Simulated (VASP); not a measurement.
# How long does HSE06 take for Y2Cl6?

The system is a slab of composition Y2Cl6. A run at the HSE06-D3(BJ) level (8 atoms, 3×3×1 k mesh) finished in 1.9 h in VASP, with 1 MPI rank on an Intel Xeon.

Cell: 8 atoms, edges of 6.860, 6.860 and 32.000 Å, angles of 90°, 90° and 120°. Single points with forces, stress and fields on a grid, computed with VASP 6.6.1. Settings: plane waves to 400 eV with PAW (Cl, Y_sv); no spin polarisation. Each run used 1 MPI rank on an Intel Xeon.
- PBE-D4 (6×6×1 mesh): 9.8 min; gap 5.02 eV, largest force 0.011 eV/Å
- HSE06-D3(BJ) (3×3×1 mesh): 1.9 h; gap 6.51 eV, largest force 0.117 eV/Å

No ratio is drawn from the two times, since the runs differ in settings. The time of HSE06-D3(BJ) includes a first step with PBE, which took 4.2 min.

Each step of the HSE06-D3(BJ) run was launched with `mpirun -np 1 vasp_std > vasp.out`.

Times are wall-clock times, each measured once on a shared host, where other jobs can slow it. Gaps lie between the cell's highest filled and lowest empty level on the k mesh. Results belong to these settings; their convergence is not shown here.
